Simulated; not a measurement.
# Ba2Fe at 2 levels of theory: results, times and hardware

The system is a crystal of composition Ba2Fe. A run at the r²SCAN level (3 atoms, 6×6×6 k mesh) took 1.8 min, on 1 thread of an Arm Neoverse V1.

Starting cell: 3 atoms, space group I4/mmm, edges of 7.867 Å, angles of 149.5°, 149.5° and 43.7°, 41.74 Å³ per atom. Relaxation of cell and atoms, computed with an electronic-structure code. Further output: populations. Settings: plane waves to 420 eV with PAW; a 14×14×14 k mesh; spin-polarised. PBEsol took 12 min on 1 thread of an Intel Xeon Platinum 8259CL (Cascade Lake). Result: relaxed volume 36.22 Å³/atom, no gap, net moment 2.18 μB.

Another cell: 3 atoms, space group I4/mmm, edges of 8.163 Å, angles of 150°, 150° and 43°, 45.30 Å³ per atom. Single point with forces, stress and populations, computed with an electronic-structure code. Settings: plane waves to 500 eV with PAW; a 6×6×6 k mesh; spin-polarised. r²SCAN took 1.8 min on 1 thread of an Arm Neoverse V1. Result: no gap, pressure −1.1 GPa, largest force 0.346 eV/Å, net moment 2.40 μB.

The r²SCAN run was launched with `dft run input.yaml --threads 1 --pin off --max-ram 2560MiB --backend cpu --events-out ev --progress --plain --runs-dir out`.

Times are wall-clock times, each measured once on a host shared with other jobs, which makes it rough. The times of the program are those of a development build of December 2026. With spin, its times can include a search for a lower state. Some runs may not have reached the lowest state. Results belong to these settings; their convergence is not shown here.
